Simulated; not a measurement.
# C2H2Si: results and run times by method

C2H2Si has 5 atoms, and is taken here as neutral and with spin multiplicity 1. A run at the CCSD(T)/def2-TZVPP level (132 basis functions) finished in 2.9 s, on 2 threads of an Arm Neoverse V2.

Neighbour distances: Si–C 1.82 Å, C–C 1.34 Å, C–H 1.08 Å. Single points, computed with an electronic-structure code. Settings: def2-TZVPP (132 functions). Each one ran with 2 threads of an Arm Neoverse V2.

| Method | Energy (hartree) | Correlation energy (hartree) | HOMO–LUMO gap (eV) | Wall time | Notes |
| --- | --- | --- | --- | --- | --- |
| PBE-D4 | −366.60527 | – | – | 0.90 s |  |
| r²SCAN-D4 | −366.77495 | – | – | 1.9 s |  |
| B3LYP-D4 | −366.88012 | – | – | 1.2 s |  |
| PBE0-D4 | −366.63629 | – | 5.59 | 1.1 s |  |
| ωB97M-V | −366.80659 | – | – | 4.1 s |  |
| CCSD(T) | −366.23086 | −0.44762 | – | 2.9 s | 7 frozen orbitals |

On like hardware and at like settings, ωB97M-V took about 2.2 times as long as r²SCAN-D4, and CCSD(T) about 1.6 times.

The CCSD(T) run was launched with `dft run in.yaml --threads 2 --pin off --events-out ev --progress --plain --max-ram 4352MiB`.

Times are wall-clock times, each measured once on a host shared with other jobs, which makes it rough. The times of the program are those of a development build of December 2026. Unless noted, its times include a search for a lower state from other starts. Results belong to these settings; their convergence is not shown here.
